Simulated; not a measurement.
# What BLYP and CCSD(T) cost for CH3F2ISi

CH3F2ISi (SMILES C[Si](F)(F)I) has 8 atoms, and is taken here as neutral and with spin multiplicity 1. A run at the CCSD(T)/def2-TZVPP level (227 basis functions) needed 66 s, on 4 threads of an AMD EPYC 9B45 (Zen 5). Every run below took under five minutes.

Neighbour distances: Si–I 2.42 Å, Si–F 1.58 Å, Si–C 1.84 Å, C–H 1.09 Å. Single points, computed with an electronic-structure code. Settings: core potential. Each one ran with 4 threads of an AMD EPYC 9B45 (Zen 5).

| Method | Basis | Energy (hartree) | Correlation energy (hartree) | HOMO–LUMO gap (eV) | Dipole (D) | Wall time | Notes |
| --- | --- | --- | --- | --- | --- | --- | --- |
| BLYP-D4 | def2-TZVPP (227 functions) | −827.03218 | – | 5.75 | – | 0.80 s |  |
| revPBE-D4 | def2-TZVPP (227 functions) | −827.02457 | – | 5.90 | – | 0.75 s |  |
| B97M-V | def2-TZVPP (227 functions) | −826.95622 | – | 6.55 | – | 2.8 s |  |
| r²SCAN-D4 | def2-TZVPP (227 functions) | −827.10471 | – | 6.55 | 2.15 | 1.5 s | also forces |
| HSE06-D4 | def2-TZVPP (227 functions) | −826.75462 | – | 7.16 | – | 1.8 s |  |
| PBE0-D4 | def2-TZVPP (227 functions) | −826.77344 | – | 7.93 | – | 1.9 s |  |
| r²SCAN0-D4 | def2-TZVPP (227 functions) | −827.04720 | – | 8.36 | – | 2.3 s |  |
| B2PLYP | def2-TZVPP (227 functions) | −826.68931 | – | – | – | 2.5 s | 12 frozen orbitals |
| MP2 | def2-QZVPP (413 functions) | −825.95741 | −1.52613 | – | – | 7.5 s | 12 frozen orbitals |
| RPA@PBE | def2-TZVPP (227 functions) | −826.18440 | −1.83648 | – | – | 1.9 s | 12 frozen orbitals |
| CCSD(T) | def2-TZVPP (227 functions) | −825.71736 | −1.30835 | – | – | 66 s | 12 frozen orbitals |

At the same numerical settings on the same kind of machine, B2PLYP/def2-TZVPP took about 0.89 times as long as B97M-V/def2-TZVPP, RPA@PBE/def2-TZVPP about 0.68 times and CCSD(T)/def2-TZVPP about 23 times. A ratio under one can come from fewer iterations or a quieter host. No ratio to B97M-V/def2-TZVPP is drawn for MP2/def2-QZVPP, since the runs differ in settings.

The CCSD(T)/def2-TZVPP run was launched with `dft run in.yaml --threads 4 --pin off --events-out ev --progress --plain --max-ram 10444MiB`.

Times are wall-clock times, each measured once on a shared host, where other jobs can slow it. The times of the program are those of a development build of December 2026. Unless noted, its times include a search for a lower state from other starts. The results hold for the settings shown, and need not be converged.
